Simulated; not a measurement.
What r²SCAN and CCSD(T) cost for GeSi2H3F

GeSi2H3F (SMILES F[SiH2][SiH]=[Ge]) has 7 atoms, and is taken here as neutral and with spin multiplicity 1. A run at the CCSD(T)/def2-SVP level (97 basis functions) took 8.4 s, on 1 thread of an Intel Xeon Platinum 8488C (Sapphire Rapids). Every run below took under ten seconds.

Neighbour distances: Ge–Si 2.27 Å, Si–Si 2.30 Å, Si–F 1.70 Å, Si–H 1.49 Å. Single points, computed with an electronic-structure code. Each one ran with 1 thread of an Intel Xeon Platinum 8488C (Sapphire Rapids).

Method   Basis                       Energy (hartree)  Correlation energy (hartree)  Wall time  Notes
MP2      def2-TZVPP (205 functions)  −2755.18310       −0.71455                      8.7 s      20 frozen orbitals
CCSD(T)  def2-SVP (97 functions)     −2754.51047       −0.63872                      8.4 s      20 frozen orbitals

No cost ratio is given, since the runs differ in settings.

Another geometry was used too. Neighbour distances: Ge–Si 2.24 Å, Si–Si 2.29 Å, Si–F 1.64 Å, Si–H 1.46 to 1.48 Å. Single point, run with an electronic-structure code. Settings: def2-SVP (97 functions); no search from other starts. r²SCAN-D4 took 1.8 s on 1 thread of an Intel Xeon Platinum 8488C (Sapphire Rapids). Result: energy −2756.99589 hartree, HOMO–LUMO gap 1.32 eV.

The CCSD(T)/def2-SVP run was launched with:
    dft run input.yaml --threads 1 --pin off --max-ram 2610MiB --events-out events.jsonl --progress --plain --runs-dir runs

Each time is the wall time of a single run on a host shared with other jobs, which makes it rough. The times of the program are those of a development build of December 2026. Unless noted, its times include a search for a lower state from other starts. The results hold for the settings shown, and need not be converged.
